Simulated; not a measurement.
# The cost of calculations on Cs2BeO2

The system is a crystal of composition Cs2BeO2. A run at the HSE06 level (5 atoms, 6×6×6 k mesh) finished in 4.5 min, on 4 threads of an Arm Neoverse V1. Every run below took under ten minutes.

Cell: 5 atoms, space group I4/mmm, edges of 7.131 Å, angles of 144.5°, 144.5° and 51.1°, 24.37 Å³ per atom. Single points with forces, stress and bands on a path, computed with an electronic-structure code. Settings: no spin polarisation. Each run used 4 threads of an Arm Neoverse V1.

| Method | Basis | k mesh | Gap (eV) | Pressure (GPa) | Largest force (eV/Å) | Wall time | Notes |
| --- | --- | --- | --- | --- | --- | --- | --- |
| PBE | PAW, 420 eV | 8×8×8 | 2.89 | 1.2 | 0.259 | 5.2 s | also fields on a grid |
| r²SCAN | PAW, 500 eV | 8×8×8 | 3.39 | 0.0 | 0.000 | 10 s | also fields on a grid |
| HF | PAW, 420 eV | 6×6×6 | 11.57 | 1.8 | 0.966 | 5.6 min |  |
| HSE06 | PAW, 420 eV | 6×6×6 | 4.22 | 0.2 | 0.135 | 4.5 min | also fields on a grid |
| PBE0 | PAW, 420 eV | 6×6×6 | 4.94 | 0.1 | 0.133 | 4.5 min | also fields on a grid |

No ratio to PBE is drawn for r²SCAN, HSE06 or PBE0, since the runs differ in settings.

Starting cell: 5 atoms, space group I4/mmm, edges of 7.169 Å, angles of 143.9°, 143.9° and 51.9°, 25.38 Å³ per atom. Relaxations of cell and atoms, run with an electronic-structure code. Further output: fields on a grid. Settings: an 8×8×8 k mesh; no spin polarisation. Each run used 4 threads of an Arm Neoverse V1.

| Method | Basis | Relaxed volume (Å³/atom) | Gap (eV) | Wall time |
| --- | --- | --- | --- | --- |
| LDA | PAW, 420 eV | 22.18 | 2.87 | 31 s |
| r²SCAN | PAW, 500 eV | 24.37 | 3.39 | 51 s |

No ratio is drawn from the two times, since the runs differ in settings.

The HSE06 run was launched with `dft run input.yaml --threads 4 --pin off --max-ram 5529MiB --backend cpu --events-out ev --progress --plain --runs-dir out`.

Times are wall-clock times, each measured once on a host shared with other jobs, which makes it rough. The times of the program are those of a development build of December 2026. Gaps are read on the k mesh, which can miss the band edges. Results belong to these settings; their convergence is not shown here.
